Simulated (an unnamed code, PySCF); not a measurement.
How long does PBE0 take for C6H13F?

C6H13F (SMILES CCC(C)C(C)F) has 20 atoms, and is taken here as neutral and with spin multiplicity 1. An NMR calculation at the PBE0/pcSseg-1 level (184 basis functions) took 52 s in PySCF, on 1 thread of an Intel Xeon at 2.7 GHz.

Neighbour distances: C–F 1.39 Å, C–C 1.52 to 1.54 Å, C–H 1.09 to 1.10 Å. NMR calculations, computed with PySCF 2.14.0 (with in-house routines). Settings: pcSseg-1 (184 functions); density fitting. Hardware for each run: 1 thread of an Intel Xeon at 2.7 GHz.

Method  Mean C shielding (ppm)  Mean H shielding (ppm)  HOMO–LUMO gap (eV)  Wall time  Notes
KT3     147.6                   30.23                   7.91                36 s       continuum solvent, chloroform
PBE0    150.4                   30.21                   10.22               52 s       continuum solvent, tetrahydrofuran

No cost ratio is given, since the runs differ in settings.

Neighbour distances: C–F 1.39 Å, C–C 1.52 to 1.54 Å, C–H 1.09 to 1.10 Å. Single point, computed with the unnamed code. Settings: def2-SVP (163 functions); no search from other starts. r²SCAN-D4 result: energy −335.87286 hartree.

The r²SCAN-D4/def2-SVP run was launched with:
    dft run input.yaml --threads 4 --pin off --max-ram 7830MiB --events-out events.jsonl --progress --plain --runs-dir runs

Times are wall-clock times, each measured once on a host shared with other jobs, which makes it rough. The results hold for the settings shown, and need not be converged.
